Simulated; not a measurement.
# How long does r²SCAN take for Sc3CoC4?

The system is a crystal of composition Sc3CoC4. A relaxation of cell and atoms at the r²SCAN level (8 atoms, 14×14×14 k mesh) needed 26 min, on 2 threads of an Intel Xeon at 2.5 GHz (Skylake/Cascade Lake).

Starting cell: 8 atoms, space group Immm, edges of 6.600 Å, angles of 150.2°, 141.3° and 49.6°, 11.11 Å³ per atom. Relaxations of cell and atoms, run with an electronic-structure code. Settings: no spin polarisation.

| Method | Basis | k mesh | Relaxed volume (Å³/atom) | Gap (eV) | Wall time | Hardware | Notes |
| --- | --- | --- | --- | --- | --- | --- | --- |
| PBE | PAW, 420 eV | 14×14×14 | 11.12 | none | 4.6 min | 2 threads, Arm Neoverse V2 |  |
| PBEsol | PAW, 420 eV | 18×18×18 | 10.78 | none | 44 min | 2 threads, Intel Xeon at 2.5 GHz (Skylake/Cascade Lake) | also fields on a grid |
| r²SCAN | PAW, 500 eV | 14×14×14 | 11.03 | none | 26 min | 2 threads, Intel Xeon at 2.5 GHz (Skylake/Cascade Lake) |  |

No ratio to PBE is drawn for r²SCAN, since the runs differ in hardware and settings.

The r²SCAN run was launched with `dft run input.yaml --threads 2 --pin off --max-ram 5120MiB --backend cpu --events-out ev --progress --plain --runs-dir out`.

Each time is the wall time of a single run on a host shared with other jobs, which makes it rough. The times of the program are those of a development build of December 2026. Results belong to these settings; their convergence is not shown here.
